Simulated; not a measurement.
# C4H8N2Si: results and run times by method

C4H8N2Si (SMILES C[SiH2]c1c[nH]cn1) has 15 atoms, and is taken here as neutral and with spin multiplicity 1. A run at the CCSD(T)/def2-SVP level (142 basis functions) needed 22 s, on 4 threads of an Arm Neoverse V1. Every run below took under a minute.

Neighbour distances include: Si–C 1.88 Å, C–N 1.32 to 1.39 Å, C–C 1.39 Å, Si–H 1.51 Å. Single points, run with an electronic-structure code. Each run used 4 threads of an Arm Neoverse V1.

| Method | Basis | Energy (hartree) | Correlation energy (hartree) | HOMO–LUMO gap (eV) | Dipole (D) | Wall time | Notes |
| --- | --- | --- | --- | --- | --- | --- | --- |
| PBE0 | def2-SVPD (208 functions) | −555.54170 | – | 6.92 | 3.70 | 5.1 s | also forces |
| MP2 | def2-TZVPP (340 functions) | −555.25157 | −1.18294 | – | – | 8.4 s | 11 frozen orbitals |
| CCSD(T) | def2-SVP (142 functions) | −554.72888 | −1.05810 | – | – | 22 s | 11 frozen orbitals |

No ratio to PBE0/def2-SVPD is drawn for MP2/def2-TZVPP or CCSD(T)/def2-SVP, since the runs differ in settings.

Another geometry was used too. Neighbour distances include: Si–C 1.87 to 1.89 Å, C–N 1.30 to 1.37 Å, C–C 1.37 Å, Si–H 1.47 Å. Single point, run with an electronic-structure code. Settings: def2-SVP (142 functions); no search from other starts. r²SCAN-D4 took 1.9 s on 4 threads of an Arm Neoverse V1. Result: energy −555.77550 hartree.

The CCSD(T)/def2-SVP run was launched with `dft run input.yaml --threads 4 --pin off --max-ram 7830MiB --events-out events.jsonl --progress --plain --runs-dir runs`.

Times are wall-clock times, each measured once on a shared host, where other jobs can slow it. The times of the program are those of a development build of December 2026. Unless noted, its times include a search for a lower state from other starts. The results hold for the settings shown, and need not be converged.
